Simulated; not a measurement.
# Timings for LiIr2Ge: PBE and r²SCAN

The system is a crystal of composition LiIr2Ge. A relaxation of cell and atoms at the r²SCAN level (4 atoms, 14×14×14 k mesh) finished in 2.0 min, on 1 thread of an Arm Neoverse V1. Every run below took under five minutes.

Starting cell: 4 atoms, space group Fm-3m, edges of 4.199 Å, angles of 60°, 13.09 Å³ per atom. Relaxations of cell and atoms, computed with an electronic-structure code. Settings: a 14×14×14 k mesh; no spin polarisation. Hardware for each run: 1 thread of an Arm Neoverse V1.
- PBE (plane waves to 420 eV with PAW): 35 s; relaxed volume 13.07 Å³/atom, no gap
- r²SCAN (plane waves to 500 eV with PAW): 2.0 min; relaxed volume 12.75 Å³/atom, no gap

No cost ratio is given, since the runs differ in settings.

The r²SCAN run was launched with `dft run input.yaml --threads 1 --pin off --max-ram 2560MiB --backend cpu --events-out ev --progress --plain --runs-dir out`.

Each time is the wall time of a single run on a host shared with other jobs, which makes it rough. The program was a development build of December 2026, and later builds may differ in speed. The results hold for the settings shown, and need not be converged.
